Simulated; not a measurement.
# Si30C32Bi at 2 levels of theory: results, times and hardware

The system is a supercell of composition Si30C32Bi with a charge of +1 per cell. A run at the HSE06 level (63 atoms, 1×1×1 shifted k mesh) needed 20 s, on one NVIDIA GB300 GPU and 8 threads of an Arm Neoverse V2. Every run below took under a minute.

Cell: 63 atoms, edges of 8.714 Å, angles of 90°, 10.50 Å³ per atom. Single point with forces, populations and analysis of states, computed with an electronic-structure code. Settings: plane waves to 420 eV with PAW; a 1×1×1 shifted k mesh; no spin polarisation; symmetry off. HSE06 took 20 s on one NVIDIA GB300 GPU and 8 threads of an Arm Neoverse V2. Result: largest force 0.319 eV/Å.

At one k point in this cell, the results of HSE06 may be off.

Starting cell: 63 atoms, edges of 8.714 Å, angles of 90°, 10.50 Å³ per atom. Its atoms' positions may differ from those above. Relaxation of the atoms, computed with an electronic-structure code. Further output: populations. Settings: plane waves to 420 eV with PAW; a 1×1×1 shifted k mesh; no spin polarisation; symmetry off. PBEsol took 6.2 s on one NVIDIA GB300 GPU and 8 threads of an Arm Neoverse V2. Result: gap 0.44 eV.

The HSE06 run was launched with `dft run in.yaml --threads 8 --pin off --max-ram 118750MiB --runs-dir r --events-out ev --progress --plain --backend cuda --devices 0,`.

Times are wall-clock times, each measured once on a shared host, where other jobs can slow it. Other jobs may have used the GPU too. The program was a development build of December 2026, and later builds may differ in speed. Gaps lie between the cell's highest filled and lowest empty level on the k mesh. The 1×1×1 mesh is coarse, and a denser one would cost more. The results hold for the settings shown, and need not be converged.
